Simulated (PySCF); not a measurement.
# C3H4O at 5 levels of theory: results, times and hardware

C3H4O (SMILES C=CC=O) has 8 atoms, and is taken here as neutral and with spin multiplicity 1. An NMR calculation at the B3LYP/pcSseg-2 level (200 basis functions) needed 11 s in PySCF, on 1 thread of an Arm Neoverse V1.

Neighbour distances: C–O 1.20 Å, C–C 1.34 to 1.47 Å, C–H 1.09 to 1.12 Å. NMR calculations, computed with PySCF 2.14.0 (with in-house routines). Settings: pcSseg-2 (200 functions); density fitting. Each run used 1 thread of an Arm Neoverse V1.

| Method | Mean C shielding (ppm) | Mean H shielding (ppm) | HOMO–LUMO gap (eV) | Wall time |
| --- | --- | --- | --- | --- |
| LDA | 5.6 | 23.22 | 2.89 | 14 s |
| PBE | 12.5 | 23.76 | 3.01 | 17 s |
| B3LYP | 11.7 | 24.08 | 5.20 | 11 s |
| PBE0 | 16.3 | 23.85 | 5.67 | 11 s |
| mPW1PW91 | 15.8 | 23.92 | 5.69 | 10 s |

With matching settings and hardware, PBE0 took about 0.61 times as long as PBE. A ratio under one can come from fewer iterations or a quieter host.

Each time is the wall time of a single run on a host shared with other jobs, which makes it rough. The results hold for the settings shown, and need not be converged.
